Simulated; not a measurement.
# How long does r²SCAN take for Na4?

The system is a slab of composition Na4. A run at the r²SCAN level (4 atoms, 10×10×1 k mesh) finished in 19 s, on 1 thread of an Intel Xeon 6975P-C (Granite Rapids). Every run below took under a minute.

Cell: 4 atoms, edges of 3.609, 3.609 and 23.840 Å, angles of 90°, 90° and 109.5°. Single points with forces and stress, computed with an electronic-structure code. Settings: a 10×10×1 k mesh; no spin polarisation. Each one ran with 1 thread of an Intel Xeon 6975P-C (Granite Rapids).
- PBEsol (plane waves to 420 eV with PAW): 8.7 s; no gap, largest force 0.018 eV/Å
- r²SCAN (plane waves to 500 eV with PAW; also fields on a grid): 19 s; no gap, largest force 0.013 eV/Å

No ratio is drawn from the two times, since the runs differ in settings.

The r²SCAN run was launched with `dft run input.yaml --threads 1 --pin off --max-ram 3072MiB --backend cpu --events-out ev --progress --plain --runs-dir out`.

Each time is the wall time of a single run on a host shared with other jobs, which makes it rough. The program was a development build of December 2026, and later builds may differ in speed. Results belong to these settings; their convergence is not shown here.
